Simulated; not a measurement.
# ZnGeN2 at 3 levels of theory: results, times and hardware

The system is a crystal of composition ZnGeN2. A run at the HSE06 level (4 atoms, 6×6×4 k mesh) finished in 32 s, on 2 threads of an Arm Neoverse V1.

Cell: 4 atoms, space group P4/mmm, edges of 3.046, 3.046 and 4.144 Å, angles of 90°, 9.61 Å³ per atom. Single points with forces and stress, run with an electronic-structure code. Settings: no spin polarisation. Each run used 2 threads of an Arm Neoverse V1.
- PBE (plane waves to 420 eV with PAW; 8×8×6 mesh; also bands on a path and fields on a grid): 3.8 s; no gap, pressure 7.5 GPa
- r²SCAN (plane waves to 500 eV with PAW; 8×8×6 mesh; also bands on a path): 5.3 s; no gap, pressure 0.0 GPa
- HSE06 (plane waves to 420 eV with PAW; 6×6×4 mesh): 32 s; no gap, pressure −2.4 GPa

No ratio to PBE is drawn for r²SCAN or HSE06, since the runs differ in settings.

Starting cell: 4 atoms, space group P4/mmm, edges of 3.080, 3.080 and 4.209 Å, angles of 90°, 9.98 Å³ per atom. Relaxation of cell and atoms, computed with an electronic-structure code. Settings: plane waves to 500 eV with PAW; an 8×8×6 k mesh; no spin polarisation. r²SCAN took 19 s on 2 threads of an Arm Neoverse V1. Result: relaxed volume 9.61 Å³/atom, no gap.

The HSE06 run was launched with `dft run input.yaml --threads 2 --pin off --max-ram 2211MiB --backend cpu --events-out ev --progress --plain --runs-dir out`.

Times are wall-clock times, each measured once on a shared host, where other jobs can slow it. The program was a development build of December 2026, and later builds may differ in speed. The results hold for the settings shown, and need not be converged.
